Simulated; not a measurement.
# The cost of calculations on BSbN2H4S

BSbN2H4S has 9 atoms, and is taken here with a charge of +1 and with spin multiplicity 2. A run at the BHLYP/def2-mTZVPP level (150 basis functions) finished in 3.6 s, on 4 threads of an Intel Xeon 6975P-C (Granite Rapids). Every run below took under a minute.

Neighbour distances include: Sb–S 2.42 Å, Sb–N 2.03 Å, B–Sb 2.69 Å, B–S 1.87 Å. Single points, computed with an electronic-structure code. Settings: unrestricted. Each run used 4 threads of an Intel Xeon 6975P-C (Granite Rapids).
- B97M-V (def2-SVP, 106 functions; core potential): 4.6 s; energy −774.67612 hartree
- r²SCAN-D3(BJ) (ANO-RCC-VTZP, 248 functions; also forces): 20 s; energy −7016.67728 hartree
- BHLYP (def2-mTZVPP, 150 functions; core potential): 3.6 s; energy −774.91986 hartree

No ratio to B97M-V/def2-SVP is drawn for BHLYP/def2-mTZVPP, since the runs differ in settings.

The BHLYP/def2-mTZVPP run was launched with `dft run in.yaml --threads 4 --pin off --events-out ev --progress --plain --max-ram 10444MiB`.

Times are wall-clock times, each measured once on a host shared with other jobs, which makes it rough. The program was a development build of December 2026, and later builds may differ in speed. Unless noted, its times include a search for a lower state from other starts. The results hold for the settings shown, and need not be converged.
